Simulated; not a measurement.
# In12Se12O at 3 levels of theory: results, times and hardware

The system is a supercell of composition In12Se12O. A run at the HSE06 level (25 atoms, 1×1×1 shifted k mesh) finished in 12 s, on one NVIDIA H100 GPU and 2 threads of an AMD EPYC 7R13 (Zen 3). Every run below took under a minute.

Cell: 25 atoms, edges of 7.947, 11.921 and 8.447 Å, angles of 76.4°, 76.4° and 60°, 26.68 Å³ per atom. Single points with forces, computed with an electronic-structure code. Settings: a 1×1×1 shifted k mesh; no spin polarisation. Each one ran with one NVIDIA H100 GPU and 2 threads of an AMD EPYC 7R13 (Zen 3).

| Method | Basis | Gap (eV) | Largest force (eV/Å) | Wall time |
| --- | --- | --- | --- | --- |
| LDA | PAW (an earlier set), 420 eV | 1.77 | 0.203 | 2.3 s |
| r²SCAN | PAW (an earlier set), 500 eV | 2.04 | 0.289 | 2.7 s |
| HSE06 | PAW (an earlier set), 420 eV | 2.48 | 0.268 | 12 s |

No ratio to LDA is drawn for r²SCAN or HSE06, because of different settings or a GPU on a shared host. From LDA to HSE06 the gap goes from 1.77 to 2.48 eV. At one k point in this cell, the results of HSE06 may be off.

Each time is the wall time of a single run on a shared host, where other jobs can slow it. Other jobs may have used the GPU too. The times of the program are those of a development build of December 2026. Gaps lie between the cell's highest filled and lowest empty level on the k mesh. The 1×1×1 mesh is coarse, and a denser one would cost more. Results belong to these settings; their convergence is not shown here.
